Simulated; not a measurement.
# SnSiHCl at 2 levels of theory: results, times and hardware

SnSiHCl (SMILES [Si]=[SnH][Cl]) has 4 atoms, and is taken here as neutral and with spin multiplicity 3, which need not be its ground state. A run at the r²SCAN-D4/def2-SVP level (67 basis functions) took 8.4 s, on 1 thread of an Intel Xeon at 2.5 GHz (Skylake/Cascade Lake). Every run below took under a minute.

Neighbour distances: Sn–Cl 2.43 Å, Sn–Si 2.59 Å, Sn–H 2.03 Å. Single points, computed with an electronic-structure code. Settings: unrestricted. Each run used 1 thread of an Intel Xeon at 2.5 GHz (Skylake/Cascade Lake).

| Method | Basis | Energy (hartree) | Wall time | Notes |
| --- | --- | --- | --- | --- |
| r²SCAN-D4 | def2-SVP (67 functions) | −964.31626 | 8.4 s | no search from other starts; core potential |
| HF | STO-3G (46 functions) | −6703.98205 | 26 s |  |

No ratio is drawn from the two times, since the runs differ in settings. A busy host probably lengthened the run of HF/STO-3G.

The r²SCAN-D4/def2-SVP run was launched with `dft run input.yaml --threads 1 --pin off --max-ram 2610MiB --events-out events.jsonl --progress --plain --runs-dir runs`.

Each time is the wall time of a single run on a shared host, where other jobs can slow it. The times of the program are those of a development build of December 2026. Unless noted, its times include a search for a lower state from other starts. The results hold for the settings shown, and need not be converged.
